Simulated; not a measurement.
# Na4H5: results and run times by method

Na4H5 has 9 atoms, and is taken here with a charge of −1 and with spin multiplicity 1. A run at the CCSD(T)/def2-TZVPD level (185 basis functions) finished in 2.8 min, on 4 threads of an Intel Xeon at 2.5 GHz, building on an earlier run. Every run below took under five minutes.

Neighbour distances: Na–Na 3.26 to 3.47 Å, Na–H 2.06 to 2.28 Å. No bond of normal length joins Na4H3, H and H, which come within 0.78 Å. Single points, computed with an electronic-structure code. Settings: def2-TZVPD (185 functions); no search from other starts; started from an earlier run. Each one ran with 4 threads of an Intel Xeon at 2.5 GHz.

| Method | Energy (hartree) | Correlation energy (hartree) | HOMO–LUMO gap (eV) | Wall time | Notes |
| --- | --- | --- | --- | --- | --- |
| BLYP-D4 | −652.15328 | – | 0.85 | 8.6 s |  |
| PBE-D4 | −651.67614 | – | 0.98 | 6.5 s | also forces |
| r²SCAN-D4 | −652.01561 | – | 1.13 | 11 s |  |
| PBE0-D4 | −651.73537 | – | 1.69 | 7.5 s |  |
| PBE-QIDH | −651.57265 | – | – | 15 s | 4 frozen orbitals |
| CCSD(T) | −651.11831 | −0.85729 | – | 2.8 min | 4 frozen orbitals |

No ratio to PBE-D4 is drawn for the higher levels, since the runs differ in settings. The highest filled level lies above zero in at least one run, where the extra charge is then held only by the finite basis.

The CCSD(T) run was launched with `dft run in.yaml --threads 4 --pin off --events-out ev --progress --plain --max-ram 3916MiB`.

Times are wall-clock times, each measured once on a shared host, where other jobs can slow it. The program was a development build of December 2026, and later builds may differ in speed. Results belong to these settings; their convergence is not shown here.
